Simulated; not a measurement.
# What PBE and CCSD(T) cost for CH6BFSn

CH6BFSn (SMILES B[CH2][SnH2][F]) has 10 atoms, and is taken here as neutral and with spin multiplicity 1. A run at the CCSD(T)/def2-TZVPP level (227 basis functions) finished in 37 s, on 4 threads of an Intel Xeon 6975P-C (Granite Rapids). Every run below took under a minute.

Neighbour distances include: Sn–F 1.93 Å, Sn–C 2.18 Å, B–C 1.52 Å, Sn–H 1.70 Å. Single points, run with an electronic-structure code. Settings: core potential. Each one ran with 4 threads of an Intel Xeon 6975P-C (Granite Rapids).

| Method | Basis | Energy (hartree) | Correlation energy (hartree) | HOMO–LUMO gap (eV) | Dipole (D) | Wall time | Notes |
| --- | --- | --- | --- | --- | --- | --- | --- |
| PBE-D4 | def2-TZVPP (227 functions) | −380.57523 | – | 5.16 | 2.39 | 1.2 s | also forces |
| r²SCAN-D4 | def2-TZVPP (227 functions) | −380.77441 | – | 5.77 | 2.48 | 2.4 s | also forces |
| B3LYP-D4 | def2-TZVPP (227 functions) | −380.87550 | – | 6.85 | 2.53 | 2.0 s | also forces |
| PBE0-D4 | def2-TZVPP (227 functions) | −380.60210 | – | 7.31 | – | 1.4 s |  |
| ωB97X-V | def2-TZVPP (227 functions) | −380.71142 | – | 11.68 | – | 3.7 s |  |
| B2PLYP | def2-TZVPP (227 functions) | −380.44715 | – | – | – | 2.7 s | 7 frozen orbitals |
| MP2 | def2-QZVPP (433 functions) | −380.03747 | −1.11910 | – | – | 9.5 s | 7 frozen orbitals |
| CCSD(T) | def2-TZVPP (227 functions) | −379.82757 | −0.91995 | – | – | 37 s | 7 frozen orbitals |

At the same numerical settings on the same kind of machine, r²SCAN-D4/def2-TZVPP took about 1.9 times as long as PBE-D4/def2-TZVPP, and B3LYP-D4/def2-TZVPP about 1.6 times. No ratio to PBE-D4/def2-TZVPP is drawn for the other higher levels, since the runs differ in settings.

The CCSD(T)/def2-TZVPP run was launched with `dft run in.yaml --threads 4 --pin off --events-out ev --progress --plain --max-ram 10444MiB`.

Each time is the wall time of a single run on a host shared with other jobs, which makes it rough. The program was a development build of December 2026, and later builds may differ in speed. Unless noted, its times include a search for a lower state from other starts. Results belong to these settings; their convergence is not shown here.
